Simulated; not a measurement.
# What r²SCAN and CCSD(T) cost for GePNH2O

GePNH2O (SMILES [NH]1[PH]2=[Ge]1[O]2) has 6 atoms, and is taken here as neutral and with spin multiplicity 1. A run at the CCSD(T)/def2-TZVP level (159 basis functions) finished in 47 s, on 2 threads of an Arm Neoverse V2. Every run below took under a minute.

Neighbour distances include: Ge–P 2.69 Å, Ge–O 1.87 Å, Ge–N 1.87 Å, P–O 1.67 Å. Single points, computed with an electronic-structure code. Each one ran with 2 threads of an Arm Neoverse V2.
- PBE0 (def2-TZVPD, 192 functions; also forces): 6.3 s; energy −2549.11490 hartree, HOMO–LUMO gap 4.64 eV, dipole 2.43 D
- CCSD(T) (def2-TZVP, 159 functions; 16 frozen orbitals): 47 s; energy −2547.54937 hartree, correlation energy −0.85881 hartree

No ratio is drawn from the two times, since the runs differ in settings.

Another geometry was used too. Neighbour distances include: Ge–P 2.65 Å, Ge–O 1.87 Å, Ge–N 1.86 Å, P–O 1.65 Å. Single point, computed with an electronic-structure code. Settings: def2-SVP (88 functions); no search from other starts. r²SCAN-D4 took 1.6 s on 2 threads of an Arm Neoverse V2. Result: energy −2548.99848 hartree.

The CCSD(T)/def2-TZVP run was launched with `dft run input.yaml --threads 2 --pin off --max-ram 4350MiB --events-out events.jsonl --progress --plain --runs-dir runs`.

Times are wall-clock times, each measured once on a host shared with other jobs, which makes it rough. The times of the program are those of a development build of December 2026. Unless noted, its times include a search for a lower state from other starts. Results belong to these settings; their convergence is not shown here.
